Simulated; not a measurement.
# What PBE and CCSD(T) cost for CFSi

CFSi has 3 atoms, and is taken here with a charge of +1 and with spin multiplicity 3, which need not be its ground state. A run at the CCSD(T)/def2-QZVPP level (184 basis functions) took 1.7 min, on 4 threads of an Arm Neoverse V2.

Neighbour distances: Si–F 1.59 Å, Si–C 1.73 Å. Single points, run with an electronic-structure code.

| Method | Basis | Energy (hartree) | Correlation energy (hartree) | Wall time | Hardware | Notes |
| --- | --- | --- | --- | --- | --- | --- |
| PBE | cc-pVDZ (46 functions) | −426.62908 | – | 0.81 s | 1 thread, Arm Neoverse V2 | unrestricted |
| r²SCAN | cc-pVDZ (46 functions) | −426.82297 | – | 3.0 s | 1 thread, Arm Neoverse V2 | unrestricted |
| HF | cc-pVDZ (46 functions) | −425.75317 | – | 1.6 s | 1 thread, Arm Neoverse V2 | unrestricted |
| B3LYP | cc-pVDZ (46 functions) | −426.92789 | – | 1.2 s | 1 thread, Arm Neoverse V2 | unrestricted |
| PBE0 | cc-pVDZ (46 functions) | −426.64477 | – | 1.3 s | 1 thread, Arm Neoverse V2 | unrestricted |
| ωB97M-V | cc-pVDZ (46 functions) | −426.86145 | – | 5.5 s | 1 thread, Arm Neoverse V2 | unrestricted |
| B2PLYP | cc-pVDZ (46 functions) | −426.68101 | – | 2.1 s | 1 thread, Arm Neoverse V2 | 7 frozen orbitals; unrestricted |
| RPA@PBE | cc-pVDZ (46 functions) | −426.29249 | −0.57762 | 1.5 s | 1 thread, Arm Neoverse V2 | 7 frozen orbitals; unrestricted |
| SC-NEVPT2(4,4) | cc-pVDZ (46 functions) | −426.09841 | – | 2.0 s | 1 thread, Arm Neoverse V2 | frozen core; restricted open-shell |
| CCSD(T) | cc-pVDZ (46 functions) | −426.13598 | −0.38281 | 12 s | 1 thread, Arm Neoverse V2 | 7 frozen orbitals; unrestricted |
| CCSD(T) | def2-TZVPP (104 functions) | −426.30406 | −0.47588 | 31 s | 1 × NVIDIA H100 + 2 threads, AMD EPYC 7R13 (Zen 3) | 7 frozen orbitals; unrestricted |
| CCSD(T) | def2-QZVPP (184 functions) | −426.35286 | −0.51002 | 1.7 min | 4 threads, Arm Neoverse V2 | 7 frozen orbitals; unrestricted |
| CCSDT(Q) | cc-pVDZ (46 functions) | −426.14042 | −0.38725 | 49 s | 1 thread, Arm Neoverse V2 | 7 frozen orbitals; unrestricted |

No ratio to PBE/cc-pVDZ is drawn for the higher levels, because of different hardware or settings or searches for a lower state. ⟨S²⟩ of the unrestricted determinant reaches 2.21, against 2.00 for a pure spin state. CCSDT(Q)/cc-pVDZ lies 4.44 millihartree below CCSD(T)/cc-pVDZ. The T1 diagnostic reaches 0.052, so coupled cluster is less dependable here than usual. A busy host probably lengthened the run of CCSD(T)/def2-TZVPP.

The CCSD(T)/def2-QZVPP run was launched with `dft run in.yaml --threads 4 --pin off --events-out ev --progress --plain --max-ram 9574MiB`.

Each time is the wall time of a single run on a host shared with other jobs, which makes it rough. Other jobs may have used the GPU too. The program was a development build of December 2026, and later builds may differ in speed. Unless noted, its times include a search for a lower state from other starts. The results hold for the settings shown, and need not be converged.
